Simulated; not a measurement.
# What PBE and CCSD(T) cost for CH4SSe

CH4SSe (SMILES SC[SeH]) has 7 atoms, and is taken here as neutral and with spin multiplicity 1. A run at the CCSD(T)/def2-TZVPP level (177 basis functions) needed 57 s, on 2 threads of an Intel Xeon Platinum 8259CL (Cascade Lake).

Neighbour distances include: C–Se 1.96 Å, C–S 1.80 Å, Se–H 1.47 Å, S–H 1.34 Å. Single points, run with an electronic-structure code. Settings: def2-TZVPP (177 functions). Each one ran with 2 threads of an Intel Xeon Platinum 8259CL (Cascade Lake).
- PBE-D4: 3.1 s; energy −2839.69206 hartree
- r²SCAN-D4: 5.5 s; energy −2840.21150 hartree
- B3LYP-D4: 4.2 s; energy −2840.34112 hartree
- PBE0-D4: 4.2 s; energy −2839.80733 hartree, HOMO–LUMO gap 6.13 eV
- ωB97M-V: 11 s; energy −2840.08986 hartree
- CCSD(T) (15 frozen orbitals): 57 s; energy −2838.28052 hartree, correlation energy −0.69457 hartree

With matching settings and hardware, r²SCAN-D4 took about 1.8 times as long as PBE-D4, ωB97M-V about 3.5 times and CCSD(T) about 18 times.

The CCSD(T) run was launched with `dft run in.yaml --threads 2 --pin off --events-out ev --progress --plain --max-ram 4352MiB`.

Each time is the wall time of a single run on a shared host, where other jobs can slow it. The times of the program are those of a development build of December 2026. Unless noted, its times include a search for a lower state from other starts. Results belong to these settings; their convergence is not shown here.
